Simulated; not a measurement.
# Al6P6 at 2 levels of theory: results, times and hardware

The system is an interface cell of composition Al6P6. A relaxation of the atoms and part of the cell at the r²SCAN level (12 atoms, 9×9×2 k mesh) took 42 s, on 4 threads of an AMD EPYC 7R43 (Zen 3). Every run below took under five minutes.

Starting cell: 12 atoms, edges of 3.874, 3.874 and 18.978 Å, angles of 90°, 90° and 120°. Relaxation of the atoms and part of the cell, computed with an electronic-structure code. Settings: plane waves to 500 eV with PAW (an earlier set); a 9×9×2 k mesh; no spin polarisation. r²SCAN took 42 s on 4 threads of an AMD EPYC 7R43 (Zen 3). Result: gap 2.25 eV.

Another structure of this composition, at the start: 12 atoms, edges of 3.894, 3.894 and 19.076 Å, angles of 90°, 90° and 120°. Relaxation of the atoms and part of the cell, computed with an electronic-structure code. Further output: populations and fields on a grid. Settings: plane waves to 420 eV with PAW; a 12×12×2 k mesh; no spin polarisation. PBE took 90 s on 2 threads of an Arm Neoverse V2. Result: gap 0.10 eV.

The r²SCAN run was launched with `dft run input.yaml --threads 4 --pin off --max-ram 10240MiB --backend cpu --events-out ev --progress --plain --runs-dir out`.

Times are wall-clock times, each measured once on a host shared with other jobs, which makes it rough. The program was a development build of December 2026, and later builds may differ in speed. Gaps lie between the cell's highest filled and lowest empty level on the k mesh. The results hold for the settings shown, and need not be converged.
